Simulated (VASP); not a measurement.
# KLuO3 at 3 levels of theory: results, times and hardware

The system is a crystal of composition KLuO3. A relaxation of cell and atoms at the r²SCAN level (5 atoms, 4×4×4 k mesh) took 5.5 min in VASP, with 1 MPI rank on an AMD EPYC 9R14 (Zen 4). Every run below took under ten minutes.

Starting cell: 5 atoms, space group Pm-3m, edges of 4.376 Å, angles of 90°, 16.76 Å³ per atom. Relaxations of cell and atoms, computed with VASP 6.6.1. Settings: no spin polarisation.
- PBE (plane waves to 900 eV with PAW (K_sv, Lu_3, O); 5×5×5 mesh): 4.8 min with 1 MPI rank on an AMD EPYC 9R14 (Zen 4); relaxed volume 16.46 Å³/atom, no gap
- PBEsol (plane waves to 600 eV with PAW (K_sv, Lu, O); 4×4×4 mesh): 95 s with 1 MPI rank on an AMD EPYC 9R14 (Zen 4); relaxed volume 15.29 Å³/atom, no gap
- r²SCAN (plane waves to 600 eV with PAW (K_sv, Lu, O); 4×4×4 mesh): 5.5 min with 1 MPI rank on an AMD EPYC 9R14 (Zen 4); relaxed volume 15.47 Å³/atom, no gap
- r²SCAN (plane waves to 600 eV with PAW (K_sv, Lu, O); 6×6×6 mesh): 8.5 min with 1 MPI rank on an Intel Xeon 6975P-C (Granite Rapids); relaxed volume 15.75 Å³/atom, no gap

No ratio to PBE is drawn for r²SCAN (4×4×4 mesh) or r²SCAN (6×6×6 mesh), since the runs differ in hardware or settings. The cell relaxes to 15.47 Å³ per atom with r²SCAN (4×4×4 mesh), against 15.29 with PBEsol. The time of r²SCAN (4×4×4 mesh) includes a first step with PBE, which took 31 s.

Each step of the r²SCAN (4×4×4 mesh) run was launched with `mpirun -np 1 vasp_std > vasp.out`.

Times are wall-clock times, each measured once on a host shared with other jobs, which makes it rough. Results belong to these settings; their convergence is not shown here.
